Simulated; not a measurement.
# CH5SbSe: results and run times by method

CH5SbSe (SMILES [CH3][SbH][SeH]) has 8 atoms, and is taken here as neutral and with spin multiplicity 1. A run at the CCSD(T)/def2-TZVPP level (199 basis functions) finished in 26 s, on 4 threads of an AMD EPYC 9R45 (Zen 5).

Neighbour distances include: Sb–Se 2.56 Å, C–Sb 2.16 Å, Sb–H 1.71 Å, Se–H 1.47 Å. Single points, computed with an electronic-structure code. Settings: core potential. Each one ran with 4 threads of an AMD EPYC 9R45 (Zen 5).

| Method | Basis | Energy (hartree) | Correlation energy (hartree) | HOMO–LUMO gap (eV) | Dipole (D) | Wall time | Notes |
| --- | --- | --- | --- | --- | --- | --- | --- |
| BLYP-D4 | def2-TZVPP (199 functions) | −2682.92899 | – | 3.68 | – | 0.55 s |  |
| revPBE-D4 | def2-TZVPP (199 functions) | −2682.81215 | – | 3.80 | – | 0.60 s |  |
| B97M-V | def2-TZVPP (199 functions) | −2682.51822 | – | 4.32 | – | 2.2 s |  |
| r²SCAN-D4 | def2-TZVPP (199 functions) | −2683.01543 | – | 4.21 | 1.69 | 1.2 s | also forces |
| HSE06-D4 | def2-TZVPP (199 functions) | −2682.63177 | – | 4.86 | – | 0.95 s |  |
| LC-ωPBE | def2-TZVPP (199 functions) | −2682.63474 | – | 10.16 | – | 0.80 s |  |
| PBE0-D4 | def2-TZVPP (199 functions) | −2682.63360 | – | 5.61 | – | 0.85 s |  |
| B2PLYP | def2-TZVPP (199 functions) | −2682.32610 | – | – | – | 1.4 s | 14 frozen orbitals |
| MP2 | def2-QZVPP (378 functions) | −2681.33469 | −1.36563 | – | – | 4.7 s | 14 frozen orbitals |
| RPA@PBE | def2-TZVPP (199 functions) | −2681.10387 | −1.23292 | – | – | 1.4 s | 14 frozen orbitals |
| CCSD(T) | def2-TZVPP (199 functions) | −2680.77436 | −0.85711 | – | – | 26 s | 14 frozen orbitals |

At the same numerical settings on the same kind of machine, B2PLYP/def2-TZVPP took about 0.66 times as long as B97M-V/def2-TZVPP, RPA@PBE/def2-TZVPP about 0.61 times and CCSD(T)/def2-TZVPP about 12 times. A ratio under one can come from fewer iterations or a quieter host. No ratio to B97M-V/def2-TZVPP is drawn for the other higher levels, because of different settings or a very short run.

The CCSD(T)/def2-TZVPP run was launched with `dft run in.yaml --threads 4 --pin off --events-out ev --progress --plain --max-ram 10444MiB`.

Each time is the wall time of a single run on a shared host, where other jobs can slow it. The program was a development build of December 2026, and later builds may differ in speed. Unless noted, its times include a search for a lower state from other starts. Results belong to these settings; their convergence is not shown here.
